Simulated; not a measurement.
Cd6O6 at 7 levels of theory: results, times and hardware

Cd6O6 has 12 atoms, and is taken here as neutral and with spin multiplicity 1. A run at the MP2/def2-SVP level (270 basis functions) needed 8.5 s, on 4 threads of an AMD EPYC 9R45 (Zen 5), building on an earlier run. Every run below took under a minute.

Neighbour distances: Cd–Cd 2.71 to 3.25 Å, Cd–O 1.98 to 2.57 Å, O–O 1.41 to 1.46 Å. Single points, computed with an electronic-structure code. Settings: core potential. Each one ran with 4 threads of an AMD EPYC 9R45 (Zen 5).

Method     Basis                        Energy (hartree)  Correlation energy (hartree)  HOMO–LUMO gap (eV)  Dipole (D)  Wall time  Notes
BLYP-D4    def2-TZVP (426 functions)    −1457.77428       –                             1.19                –           5.0 s      no search from other starts; started from an earlier run
PBE-D4     def2-TZVP (426 functions)    −1457.59694       –                             1.23                1.65        5.5 s      no search from other starts; started from an earlier run; also forces
r²SCAN-D4  def2-TZVP (426 functions)    −1458.11935       –                             1.54                –           9.5 s      no search from other starts; started from an earlier run
HF         def2-TZVP (426 functions)    −1450.25615       –                             6.72                –           20 s       no search from other starts; started from an earlier run
PBE0-D4    def2-TZVP (426 functions)    −1457.45201       –                             2.88                –           14 s       no search from other starts; started from an earlier run
ωB97M-V    def2-mTZVPP (342 functions)  −1457.45746       –                             –                   –           27 s       density fitting
MP2        def2-SVP (270 functions)     −1452.88782       −3.40730                      –                   –           8.5 s      6 frozen orbitals; no search from other starts; started from an earlier run

No ratio to PBE-D4/def2-TZVP is drawn for the higher levels, since the runs differ in settings.

The MP2/def2-SVP run was launched with:
    dft run in.yaml --threads 4 --pin off --events-out ev --progress --plain --max-ram 6963MiB

Each time is the wall time of a single run on a host shared with other jobs, which makes it rough. The times of the program are those of a development build of December 2026. Unless noted, its times include a search for a lower state from other starts. Results belong to these settings; their convergence is not shown here.
